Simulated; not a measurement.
# Timings for ZnBHS: PBE, CCSD(T) and more

ZnBHS has 4 atoms, and is taken here as neutral and with spin multiplicity 1. A run at the CCSD(T)/def2-TZVPP level (151 basis functions) needed 44 s, on 2 threads of an Arm Neoverse V2. Every run below took under a minute.

Neighbour distances: Zn–S 2.03 Å, Zn–B 1.96 Å, B–H 1.19 Å. Single points, run with an electronic-structure code. Settings: def2-TZVPP (151 functions). Hardware for each run: 2 threads of an Arm Neoverse V2.
- PBE-D4: 9.5 s; energy −2202.48336 hartree
- r²SCAN-D4: 20 s; energy −2202.89677 hartree
- B3LYP-D4: 2.9 s; energy −2203.02715 hartree
- PBE0-D4: 2.0 s; energy −2202.51864 hartree, HOMO–LUMO gap 2.17 eV
- ωB97M-V: 8.0 s; energy −2202.80129 hartree
- CCSD(T) (15 frozen orbitals): 44 s; energy −2201.28014 hartree, correlation energy −0.79505 hartree

At the same numerical settings on the same kind of machine, r²SCAN-D4 took about 2.1 times as long as PBE-D4, ωB97M-V about 0.84 times and CCSD(T) about 4.6 times. A ratio under one can come from fewer iterations or a quieter host. The T1 diagnostic reaches 0.060, so coupled cluster is less dependable here than usual.

The CCSD(T) run was launched with `dft run in.yaml --threads 2 --pin off --events-out ev --progress --plain --max-ram 4352MiB`.

Each time is the wall time of a single run on a host shared with other jobs, which makes it rough. The times of the program are those of a development build of December 2026. Unless noted, its times include a search for a lower state from other starts. The results hold for the settings shown, and need not be converged.
